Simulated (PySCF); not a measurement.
What CAM-B3LYP and PBE0 cost for BeH2F2

BeH2F2 has 5 atoms, and is taken here with a charge of +2 and with spin multiplicity 1. An NMR calculation at the PBE0/pcSseg-2 level (121 basis functions) finished in 4.0 s in PySCF, on 1 thread of an Arm Neoverse V1. Every run below took under ten seconds.

Neighbour distances: Be–F 1.36 Å, F–H 0.97 Å. No bond of normal length joins BeF and H2F, which come within 79.98 Å. TDDFT calculation with polarisability, computed with PySCF 2.14.0 (with in-house routines). Settings: def2-SVPD (74 functions); density fitting. CAM-B3LYP (6 singlets and 2 triplets) took 2.2 s on 1 thread of an Arm Neoverse V1. Result: lowest singlet excitation 5.96 eV, HOMO–LUMO gap 10.06 eV.

The geometry is the same as above. NMR calculation with field gradients, run with PySCF 2.14.0 (with in-house routines). Settings: pcSseg-2 (121 functions); density fitting. PBE0 took 4.0 s on 1 thread of an Arm Neoverse V1. Result: mean H shielding 20.06 ppm, HOMO–LUMO gap 7.88 eV.

Each time is the wall time of a single run on a shared host, where other jobs can slow it. The results hold for the settings shown, and need not be converged.
